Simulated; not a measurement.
# What PBE and CCSDT(Q) cost for CH3Cu

CH3Cu has 5 atoms, and is taken here with a charge of +1 and with spin multiplicity 4, which need not be its ground state. A run at the CCSDT(Q)/def2-SVP level (60 basis functions) needed 70 s, on one NVIDIA H100 GPU and 2 threads of an AMD EPYC 7R13 (Zen 3). Every run below took under five minutes.

Neighbour distances: Cu–C 1.99 Å, C–H 1.09 Å. Single points, computed with an electronic-structure code. Settings: def2-SVP (60 functions); unrestricted.

| Method | Energy (hartree) | Correlation energy (hartree) | Wall time | Hardware | Notes |
| --- | --- | --- | --- | --- | --- |
| PBE | −1679.32172 | – | 22 s | 1 thread, AMD EPYC 7R13 (Zen 3) |  |
| r²SCAN | −1679.60507 | – | 49 s | 1 thread, AMD EPYC 7R13 (Zen 3) |  |
| HF | −1677.91031 | – | 4.2 s | 1 thread, AMD EPYC 7R13 (Zen 3) |  |
| B3LYP | −1679.68837 | – | 18 s | 1 thread, AMD EPYC 7R13 (Zen 3) |  |
| PBE0 | −1679.35064 | – | 18 s | 1 thread, AMD EPYC 7R13 (Zen 3) |  |
| ωB97M-V | −1679.51420 | – | 72 s | 1 thread, AMD EPYC 7R13 (Zen 3) |  |
| B2PLYP | −1679.25494 | – | 31 s | 1 thread, AMD EPYC 7R13 (Zen 3) | 10 frozen orbitals |
| CCSD(T) | −1678.25311 | −0.34281 | 58 s | 1 thread, AMD EPYC 7R13 (Zen 3) | 10 frozen orbitals |
| CCSDT(Q) | −1678.25279 | −0.34248 | 70 s | 1 × NVIDIA H100 + 2 threads, AMD EPYC 7R13 (Zen 3) | 10 frozen orbitals |

No ratio to PBE is drawn for the higher levels, because of different hardware or searches for a lower state. CCSDT(Q) lies 0.32 millihartree above CCSD(T).

The CCSDT(Q) run was launched with `dft run in.yaml --threads 2 --pin off --events-out ev --progress --plain --max-ram 24576MiB --backend cuda --devices 0, --max-vram 18GiB`.

Times are wall-clock times, each measured once on a shared host, where other jobs can slow it. Other jobs may have used the GPU too. The times of the program are those of a development build of December 2026. Unless noted, its times include a search for a lower state from other starts. Results belong to these settings; their convergence is not shown here.
